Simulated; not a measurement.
# CuBSiHO: results and run times by method

CuBSiHO (SMILES [SiH]#[B-][O][Cu]) has 5 atoms, and is taken here with a charge of −1 and with spin multiplicity 3, which need not be its ground state. A run at the r²SCAN-D4/def2-SVPD level (109 basis functions) took 12 s, on 2 threads of an Intel Xeon Platinum 8375C (Ice Lake).

Neighbour distances: Cu–O 1.76 Å, B–Si 1.67 Å, B–O 1.19 Å, Si–H 1.26 Å. Single points, run with an electronic-structure code. Settings: unrestricted. Each run used 2 threads of an Intel Xeon Platinum 8375C (Ice Lake).

| Method | Basis | Energy (hartree) | Wall time | Notes |
| --- | --- | --- | --- | --- |
| r²SCAN-D4 | def2-SVPD (109 functions) | −2030.13072 | 12 s | no search from other starts |
| HF | STO-3G (38 functions) | −2004.66785 | 19 s |  |

No ratio is drawn from the two times, since the runs differ in settings. The highest filled level lies above zero in at least one run, where the extra charge is then held only by the finite basis. ⟨S²⟩ of the unrestricted determinant reaches 3.28, against 2.00 for a pure spin state.

The r²SCAN-D4/def2-SVPD run was launched with `dft run input.yaml --threads 2 --pin off --max-ram 4350MiB --events-out events.jsonl --progress --plain --runs-dir runs`.

Times are wall-clock times, each measured once on a shared host, where other jobs can slow it. The times of the program are those of a development build of December 2026. Unless noted, its times include a search for a lower state from other starts. The results hold for the settings shown, and need not be converged.
